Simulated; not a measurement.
# How long does CCSD(T) take for CH5FNSTa?

CH5FNSTa (SMILES [CH3][Ta]([NH2])([F])=[S]) has 10 atoms, and is taken here as neutral and with spin multiplicity 1. A run at the CCSD(T)/def2-TZVPP level (261 basis functions) finished in 6.6 min, on 4 threads of an Arm Neoverse V1.

Neighbour distances include: Ta–S 2.16 Å, Ta–F 1.88 Å, Ta–N 1.95 Å, Ta–C 2.14 Å. Single points, computed with an electronic-structure code. Settings: core potential. Each one ran with 4 threads of an Arm Neoverse V1.

| Method | Basis | Energy (hartree) | Correlation energy (hartree) | HOMO–LUMO gap (eV) | Dipole (D) | Wall time | Notes |
| --- | --- | --- | --- | --- | --- | --- | --- |
| LDA | def2-TZVPP (261 functions) | −648.26980 | – | 3.81 | – | 1.6 s |  |
| BLYP-D4 | def2-TZVPP (261 functions) | −651.16968 | – | 3.82 | – | 3.0 s |  |
| B97M-V | def2-TZVPP (261 functions) | −651.07282 | – | 4.36 | – | 13 s |  |
| r²SCAN-D4 | def2-TZVPP (261 functions) | −651.12684 | – | 4.28 | 4.02 | 7.5 s | also forces |
| HSE06-D4 | def2-TZVPP (261 functions) | −650.83813 | – | 5.10 | – | 4.4 s |  |
| PBE0-D4 | def2-TZVPP (261 functions) | −650.85603 | – | 5.88 | – | 4.0 s |  |
| r²SCAN0-D4 | def2-TZVPP (261 functions) | −651.03588 | – | 6.16 | – | 7.0 s |  |
| B2PLYP | def2-TZVPP (261 functions) | −650.84315 | – | – | – | 8.0 s | 8 frozen orbitals |
| MP2 | def2-QZVPP (472 functions) | −650.23293 | −1.34737 | – | – | 25 s | 8 frozen orbitals |
| RPA@PBE | def2-TZVPP (261 functions) | −650.66988 | −1.88578 | – | – | 9.5 s | 8 frozen orbitals |
| CCSD(T) | def2-TZVPP (261 functions) | −650.16233 | −1.29789 | – | – | 6.6 min | 8 frozen orbitals |

At the same numerical settings on the same kind of machine, B2PLYP/def2-TZVPP took about 4.9 times as long as LDA/def2-TZVPP, RPA@PBE/def2-TZVPP about 5.8 times and CCSD(T)/def2-TZVPP about 240 times. No ratio to LDA/def2-TZVPP is drawn for r²SCAN-D4/def2-TZVPP or MP2/def2-QZVPP, since the runs differ in settings.

The CCSD(T)/def2-TZVPP run was launched with `dft run in.yaml --threads 4 --pin off --events-out ev --progress --plain --max-ram 10444MiB`.

Times are wall-clock times, each measured once on a shared host, where other jobs can slow it. The times of the program are those of a development build of December 2026. Unless noted, its times include a search for a lower state from other starts. Results belong to these settings; their convergence is not shown here.
